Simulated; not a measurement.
How long does BHLYP take for CH4ClNOSi?

CH4ClNOSi has 9 atoms, and is taken here with a charge of +1 and with spin multiplicity 2. A run at the BHLYP-D4/def2-mTZVPP level (141 basis functions) took 7.5 s, on 4 threads of an Arm Neoverse V1. Every run below took under five minutes.

Neighbour distances include: C–Cl 1.78 Å, Si–O 1.66 Å, Si–N 1.68 Å, Si–C 1.80 Å. Single point, computed with an electronic-structure code. Settings: def2-mTZVPP (141 functions); unrestricted; density fitting. BHLYP-D4 took 7.5 s on 4 threads of an Arm Neoverse V1. Result: energy −919.84382 hartree.

Another geometry was used too. Neighbour distances include: C–Cl 1.91 Å, Si–O 1.62 Å, Si–N 1.90 Å, Si–C 1.90 Å. The geometry need not be a minimum. Single point, run with an electronic-structure code. Settings: cc-pVTZ (214 functions); unrestricted. B97M-V took 1.9 min on 4 threads of an Arm Neoverse V1. Result: energy −919.50458 hartree.

The BHLYP-D4/def2-mTZVPP run was launched with:
    dft run in.yaml --threads 4 --pin off --events-out ev --progress --plain --max-ram 10444MiB

Each time is the wall time of a single run on a host shared with other jobs, which makes it rough. The program was a development build of December 2026, and later builds may differ in speed. Unless noted, its times include a search for a lower state from other starts. Results belong to these settings; their convergence is not shown here.
